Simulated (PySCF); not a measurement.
# How long does PBE0 take for C5H5FO2?

C5H5FO2 (SMILES O=COC1C=CC1F) has 13 atoms, and is taken here as neutral and with spin multiplicity 1. A TDDFT calculation at the PBE0/def2-SVPD level (209 basis functions) needed 31 s in PySCF, on 1 thread of an Arm Neoverse V1.

Neighbour distances: C–F 1.37 Å, C–O 1.19 to 1.42 Å, C–C 1.33 to 1.57 Å, C–H 1.07 to 1.10 Å. TDDFT calculations with polarisability, computed with PySCF 2.14.0 (with in-house routines). Settings: density fitting. Each run used 1 thread of an Arm Neoverse V1.

| Method | Basis | Lowest singlet excitation (eV) | HOMO–LUMO gap (eV) | Wall time | Notes |
| --- | --- | --- | --- | --- | --- |
| BLYP | 6-31G (82 functions) | 5.14 | 4.99 | 13 s | 1 singlet and 2 triplets |
| PBE0 | def2-SVPD (209 functions) | 5.92 | 7.43 | 31 s | 6 singlets and 2 triplets |

No cost ratio is given, since the runs differ in settings.

Each time is the wall time of a single run on a shared host, where other jobs can slow it. Results belong to these settings; their convergence is not shown here.
